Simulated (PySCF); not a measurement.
# What B97-2 and PBE0 cost for C8H11ClSi

C8H11ClSi (SMILES C[Si](C)(Cl)c1ccccc1) has 21 atoms, and is taken here as neutral and with spin multiplicity 1. A run at the PBE0/def2-SVP level (203 basis functions) finished in 33 s in PySCF, on 1 thread of an Intel Xeon Platinum 8488C (Sapphire Rapids). Every run below took under five minutes.

Neighbour distances: Si–Cl 2.04 Å, Si–C 1.90 to 1.91 Å, C–C 1.38 to 1.39 Å, C–H 1.08 to 1.09 Å. NMR calculation with field gradients, run with PySCF 2.14.0 (with in-house routines). Settings: pcSseg-1 (239 functions); density fitting; continuum solvent, chloroform. B97-2 took 89 s on 1 thread of an Intel Xeon Platinum 8488C (Sapphire Rapids). Result: mean C shielding 84.6 ppm, mean H shielding 27.94 ppm, HOMO–LUMO gap 6.54 eV.

The geometry is the same as above. Single point, run with PySCF 2.14.0 (with in-house routines). Settings: def2-SVP (203 functions); density fitting; continuum solvent, chloroform. PBE0 took 33 s on 1 thread of an Intel Xeon Platinum 8488C (Sapphire Rapids). Result: energy −1060.15133 hartree, HOMO–LUMO gap 6.86 eV, dipole 2.20 D.

Each time is the wall time of a single run on a host shared with other jobs, which makes it rough. Results belong to these settings; their convergence is not shown here.
